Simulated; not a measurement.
Timings for CH3FGeO: BLYP, CCSD(T) and more

CH3FGeO (SMILES [F][GeH]1[CH2][O]1) has 7 atoms, and is taken here as neutral and with spin multiplicity 1. A run at the CCSD(T)/def2-TZVPP level (183 basis functions) finished in 94 s, on 2 threads of an Arm Neoverse V1.

Neighbour distances include: Ge–F 1.73 Å, Ge–O 1.80 Å, Ge–C 1.88 Å, C–O 1.45 Å. Single points, run with an electronic-structure code. Hardware for each run: 2 threads of an Arm Neoverse V1.

Method     Basis                       Energy (hartree)  Correlation energy (hartree)  HOMO–LUMO gap (eV)  Dipole (D)  Wall time  Notes
BLYP-D4    def2-TZVPP (183 functions)  −2292.09450       –                             4.45                –           2.0 s
revPBE-D4  def2-TZVPP (183 functions)  −2291.84864       –                             4.56                –           2.1 s
B97M-V     def2-TZVPP (183 functions)  −2291.61764       –                             4.98                –           9.5 s
r²SCAN-D4  def2-TZVPP (183 functions)  −2291.95610       –                             5.01                2.57        4.9 s      also forces
HSE06-D4   def2-TZVPP (183 functions)  −2291.57141       –                             5.90                –           3.2 s
PBE0-D4    def2-TZVPP (183 functions)  −2291.58045       –                             6.68                –           3.1 s
ωB97X-V    def2-TZVPP (183 functions)  −2291.80048       –                             11.09               –           8.0 s
B2PLYP     def2-TZVPP (183 functions)  −2291.55992       –                             –                   –           5.5 s      12 frozen orbitals
MP2        def2-QZVPP (350 functions)  −2290.63332       −1.22562                      –                   –           19 s       12 frozen orbitals
RPA@PBE    def2-TZVPP (183 functions)  −2290.67613       −1.39117                      –                   –           4.8 s      12 frozen orbitals
CCSD(T)    def2-TZVPP (183 functions)  −2290.30487       −0.95010                      –                   –           94 s       12 frozen orbitals

On like hardware and at like settings, B2PLYP/def2-TZVPP took about 2.8 times as long as BLYP-D4/def2-TZVPP, RPA@PBE/def2-TZVPP about 2.4 times and CCSD(T)/def2-TZVPP about 47 times. No ratio to BLYP-D4/def2-TZVPP is drawn for r²SCAN-D4/def2-TZVPP or MP2/def2-QZVPP, since the runs differ in settings.

The CCSD(T)/def2-TZVPP run was launched with:
    dft run in.yaml --threads 2 --pin off --events-out ev --progress --plain --max-ram 4352MiB

Each time is the wall time of a single run on a host shared with other jobs, which makes it rough. The program was a development build of December 2026, and later builds may differ in speed. Unless noted, its times include a search for a lower state from other starts. The results hold for the settings shown, and need not be converged.
